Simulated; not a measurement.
# CH7BGe: results and run times by method

CH7BGe (SMILES [BH3-][GeH+][CH3]) has 10 atoms, and is taken here as neutral and with spin multiplicity 1. A run at the r²SCAN-D4/def2-SVP level (95 basis functions) took 1.6 s, on 2 threads of an Arm Neoverse V1. Every run below took under ten seconds.

Neighbour distances include: Ge–C 2.02 Å, B–Ge 2.10 Å, Ge–H 1.63 Å, C–H 1.09 Å. Single points, run with an electronic-structure code. Each run used 2 threads of an Arm Neoverse V1.
- r²SCAN-D4 (def2-SVP, 95 functions; no search from other starts): 1.6 s; energy −2143.74573 hartree
- HF (STO-3G, 35 functions): 0.16 s; energy −2117.54184 hartree

No cost ratio is given, since the runs differ in settings.

The r²SCAN-D4/def2-SVP run was launched with `dft run input.yaml --threads 2 --pin off --max-ram 4350MiB --events-out events.jsonl --progress --plain --runs-dir runs`.

Times are wall-clock times, each measured once on a shared host, where other jobs can slow it. The times of the program are those of a development build of December 2026. Unless noted, its times include a search for a lower state from other starts. Results belong to these settings; their convergence is not shown here.
